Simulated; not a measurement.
# C4H5Ga: results and run times by method

C4H5Ga has 10 atoms, and is taken here as neutral and with spin multiplicity 1. A run at the r²SCAN-D4/def2-SVP level (113 basis functions) took 1.5 s, on 2 threads of an Intel Xeon Platinum 8488C (Sapphire Rapids). Every run below took under ten seconds.

Neighbour distances: Ga–C 2.14 Å, C–C 1.32 to 1.54 Å, C–H 1.08 to 1.10 Å. Single points, computed with an electronic-structure code. Hardware for each run: 2 threads of an Intel Xeon Platinum 8488C (Sapphire Rapids).

| Method | Basis | Energy (hartree) | Wall time | Notes |
| --- | --- | --- | --- | --- |
| r²SCAN-D4 | def2-SVP (113 functions) | −2079.73159 | 1.5 s | no search from other starts |
| HF | STO-3G (43 functions) | −2053.23097 | 0.64 s |  |

No cost ratio is given, since the runs differ in settings.

The r²SCAN-D4/def2-SVP run was launched with `dft run input.yaml --threads 2 --pin off --max-ram 4350MiB --events-out events.jsonl --progress --plain --runs-dir runs`.

Times are wall-clock times, each measured once on a shared host, where other jobs can slow it. The times of the program are those of a development build of December 2026. Unless noted, its times include a search for a lower state from other starts. Results belong to these settings; their convergence is not shown here.
